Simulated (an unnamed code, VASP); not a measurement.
# HgGeCl4 at 2 levels of theory: results, times and hardware

The system is a crystal of composition HgGeCl4. A relaxation of cell and atoms at the r²SCAN+rVV10 level (6 atoms, 6×6×4 k mesh) finished in 24 min in VASP, with 1 MPI rank on an AMD EPYC (Zen 5).

Starting cell: 6 atoms, space group P4/mmm, edges of 4.604, 4.604 and 6.542 Å, angles of 90°, 23.11 Å³ per atom. Relaxation of cell and atoms, run with VASP 6.6.1. Settings: plane waves to 550 eV with PAW (Cl, Ge_d, Hg); a 6×6×4 k mesh; no spin polarisation. r²SCAN+rVV10 took 24 min with 1 MPI rank on an AMD EPYC (Zen 5). Result: relaxed volume 23.57 Å³/atom, gap 1.42 eV.

The time of r²SCAN+rVV10 includes a first relaxation with PBE, which took 4.8 min.

Starting cell: 6 atoms, space group P1, edges of 4.617, 4.531 and 6.462 Å, angles of 90.5°, 91.8° and 89.8°, 22.52 Å³ per atom. Relaxation of cell and atoms, computed with the unnamed code. Settings: plane waves to 420 eV with PAW; a 4×4×4 k mesh; no spin polarisation; PBEsol. Result: relaxed volume 26.88 Å³/atom, gap 1.98 eV.

Each step of the r²SCAN+rVV10 run was launched with `mpirun -np 1 vasp_std > vasp.out`.

Each time is the wall time of a single run on a shared host, where other jobs can slow it. The unnamed code was a development build of December 2026. Gaps are read on the k mesh, which can miss the band edges. Results belong to these settings; their convergence is not shown here.
